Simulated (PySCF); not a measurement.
# What ωB97X and PBE0 cost for NaP2H4

NaP2H4 has 7 atoms, and is taken here with a charge of +1 and with spin multiplicity 1. An NMR calculation at the PBE0/pcSseg-1 level (84 basis functions) needed 3.8 s in PySCF, on 1 thread of an Intel Xeon Platinum 8488C (Sapphire Rapids). Every run below took under ten seconds.

Neighbour distances: P–P 2.24 Å, Na–P 2.84 Å, P–H 1.42 to 1.43 Å. NMR calculation, computed with PySCF 2.14.0 (with in-house routines). Settings: pcSseg-1 (84 functions); density fitting. PBE0 took 3.8 s on 1 thread of an Intel Xeon Platinum 8488C (Sapphire Rapids). Result: mean H shielding 28.01 ppm, HOMO–LUMO gap 5.54 eV.

The geometry is the same as above. Single point, computed with PySCF 2.14.0 (with in-house routines). Settings: def2-TZVP (130 functions); density fitting. ωB97X-D3(BJ) took 3.2 s on 1 thread of an Intel Xeon Platinum 8488C (Sapphire Rapids). Result: energy −847.29335 hartree, HOMO–LUMO gap 9.21 eV.

Each time is the wall time of a single run on a host shared with other jobs, which makes it rough. The results hold for the settings shown, and need not be converged.
